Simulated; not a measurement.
The cost of calculations on C5H6NP

C5H6NP (SMILES Cc1ncccp1) has 13 atoms, and is taken here as neutral and with spin multiplicity 1. A run at the CCSD(T)/def2-SVP level (132 basis functions) finished in 17 s, on 4 threads of an Arm Neoverse V1.

Neighbour distances: C–P 1.74 to 1.78 Å, C–N 1.33 to 1.34 Å, C–C 1.39 to 1.51 Å, C–H 1.10 Å. Single points, run with an electronic-structure code. Hardware for each run: 4 threads of an Arm Neoverse V1.

Method   Basis                       Energy (hartree)  Correlation energy (hartree)  Wall time  Notes
MP2      def2-TZVPP (312 functions)  −589.24049        −1.14708                      8.7 s      11 frozen orbitals
CCSD(T)  def2-SVP (132 functions)    −588.73096        −1.02896                      17 s       11 frozen orbitals

No cost ratio is given, since the runs differ in settings.

Another geometry was used too. Neighbour distances: C–P 1.73 to 1.77 Å, C–N 1.31 to 1.32 Å, C–C 1.38 to 1.50 Å, C–H 1.08 to 1.09 Å. Single point, computed with an electronic-structure code. Settings: def2-SVP (132 functions); no search from other starts. r²SCAN-D4 took 1.9 s on 4 threads of an Arm Neoverse V1. Result: energy −589.77050 hartree.

The CCSD(T)/def2-SVP run was launched with:
    dft run input.yaml --threads 4 --pin off --max-ram 7830MiB --events-out events.jsonl --progress --plain --runs-dir runs

Each time is the wall time of a single run on a host shared with other jobs, which makes it rough. The program was a development build of December 2026, and later builds may differ in speed. Unless noted, its times include a search for a lower state from other starts. The results hold for the settings shown, and need not be converged.
